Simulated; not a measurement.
# How long does r²SCAN take for C2H4BrCl?

C2H4BrCl (SMILES C[Cl+][CH-]Br) has 8 atoms, and is taken here as neutral and with spin multiplicity 1. A run at the r²SCAN-D4/def2-SVP level (98 basis functions) finished in 3.6 s, on 1 thread of an Arm Neoverse V1.

Neighbour distances: C–Br 1.97 Å, C–Cl 1.72 to 1.83 Å, C–H 1.08 to 1.10 Å. Single points, run with an electronic-structure code. Each one ran with 1 thread of an Arm Neoverse V1.

| Method | Basis | Energy (hartree) | Wall time | Notes |
| --- | --- | --- | --- | --- |
| r²SCAN-D4 | def2-SVP (98 functions) | −3112.22359 | 3.6 s | no search from other starts |
| HF | STO-3G (41 functions) | −3076.14319 | 0.32 s |  |

No cost ratio is given, since the runs differ in settings.

The r²SCAN-D4/def2-SVP run was launched with `dft run input.yaml --threads 1 --pin off --max-ram 2610MiB --events-out events.jsonl --progress --plain --runs-dir runs`.

Each time is the wall time of a single run on a host shared with other jobs, which makes it rough. The program was a development build of December 2026, and later builds may differ in speed. Unless noted, its times include a search for a lower state from other starts. Results belong to these settings; their convergence is not shown here.
